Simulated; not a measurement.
# The cost of calculations on C4H4BBrO

C4H4BBrO (SMILES OC1=C(Br)C=CB1) has 11 atoms, and is taken here as neutral and with spin multiplicity 1. A run at the r²SCAN-D4/def2-SVP level (136 basis functions) needed 1.5 s, on 2 threads of an AMD EPYC 9R45 (Zen 5). Every run below took under ten seconds.

Neighbour distances include: C–Br 1.88 Å, C–O 1.36 Å, C–C 1.34 to 1.48 Å, B–C 1.56 to 1.58 Å. Single points, run with an electronic-structure code. Each one ran with 2 threads of an AMD EPYC 9R45 (Zen 5).

| Method | Basis | Energy (hartree) | HOMO–LUMO gap (eV) | Wall time | Notes |
| --- | --- | --- | --- | --- | --- |
| r²SCAN-D4 | def2-SVP (136 functions) | −2828.34048 | 1.21 | 1.5 s | no search from other starts |
| HF | STO-3G (52 functions) | −2794.75493 | – | 0.28 s |  |

No cost ratio is given, since the runs differ in settings.

The r²SCAN-D4/def2-SVP run was launched with `dft run input.yaml --threads 2 --pin off --max-ram 5220MiB --events-out events.jsonl --progress --plain --runs-dir runs`.

Times are wall-clock times, each measured once on a shared host, where other jobs can slow it. The times of the program are those of a development build of December 2026. Unless noted, its times include a search for a lower state from other starts. Results belong to these settings; their convergence is not shown here.
